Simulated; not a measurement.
Timings for C3H7Al: PBE, CCSD(T) and more

C3H7Al (SMILES C=[CH][AlH][CH3]) has 11 atoms, and is taken here as neutral and with spin multiplicity 1. A run at the CCSD(T)/cc-pVDZ level (95 basis functions) needed 23 s, on 1 thread of an Arm Neoverse V2. Every run below took under five minutes.

Neighbour distances: Al–C 1.95 Å, C–C 1.34 Å, Al–H 1.59 Å, C–H 1.09 to 1.10 Å. Single points, computed with an electronic-structure code. Settings: cc-pVDZ (95 functions). Each one ran with 1 thread of an Arm Neoverse V2.

Method   Energy (hartree)  Correlation energy (hartree)  HOMO–LUMO gap (eV)  Wall time  Notes
PBE      −360.61089        –                             4.30                6.9 s
revPBE   −360.83628        –                             4.36                6.6 s
r²SCAN   −360.82133        –                             4.82                13 s
HF       −359.57584        –                             11.82               3.0 s
B3LYP    −360.95353        –                             6.02                8.1 s
PBE0     −360.66155        –                             6.44                7.8 s
ωB97M-V  −360.83601        –                             10.40               78 s
B2PLYP   −360.66315        –                             –                   12 s       8 frozen orbitals
MP2      −360.05512        −0.47928                      –                   3.6 s      8 frozen orbitals
RPA@PBE  −360.37526        −0.82838                      –                   12 s       8 frozen orbitals
CCSD(T)  −360.12568        −0.54984                      –                   23 s       8 frozen orbitals

With matching settings and hardware, B2PLYP took about 1.8 times as long as PBE, MP2 about 0.52 times and RPA@PBE about 1.8 times. A ratio under one can come from fewer iterations or a quieter host. No ratio to PBE is drawn for CCSD(T), since the runs differ in settings. MP2 gives 87 % of the correlation energy of CCSD(T).

The CCSD(T) run was launched with:
    dft run job.yaml --threads 1 --pin off --max-ram 2610MiB --events-out events.jsonl --progress --plain --runs-dir runs

Each time is the wall time of a single run on a host shared with other jobs, which makes it rough. The program was a development build of December 2026, and later builds may differ in speed. Unless noted, its times include a search for a lower state from other starts. The results hold for the settings shown, and need not be converged.
